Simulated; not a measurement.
# Mg7Se at 2 levels of theory: results, times and hardware

The system is a crystal of composition Mg7Se. A run at the r²SCAN level (8 atoms, 6×6×8 k mesh) finished in 36 s, on 1 thread of an Intel Xeon 6975P-C (Granite Rapids). Every run below took under a minute.

Starting cell: 8 atoms, space group P4mm, edges of 6.373, 6.373 and 4.309 Å, angles of 90°, 21.88 Å³ per atom. Relaxation of cell and atoms, run with an electronic-structure code. Settings: plane waves to 420 eV with PAW; a 3×3×4 k mesh; no spin polarisation. PBE took 53 s on 1 thread of an Intel Xeon 6975P-C (Granite Rapids). Result: relaxed volume 23.59 Å³/atom, no gap.

Another cell: 8 atoms, space group P4mm, edges of 6.380, 6.380 and 4.630 Å, angles of 90°, 23.56 Å³ per atom. Single point with forces and stress, run with an electronic-structure code. Settings: plane waves to 500 eV with PAW; a 6×6×8 k mesh; no spin polarisation. r²SCAN took 36 s on 1 thread of an Intel Xeon 6975P-C (Granite Rapids). Result: no gap, pressure −0.7 GPa, largest force 0.254 eV/Å.

The r²SCAN run was launched with `dft run input.yaml --threads 1 --pin off --max-ram 2560MiB --backend cpu --events-out ev --progress --plain --runs-dir out`.

Each time is the wall time of a single run on a host shared with other jobs, which makes it rough. The times of the program are those of a development build of December 2026. Results belong to these settings; their convergence is not shown here.
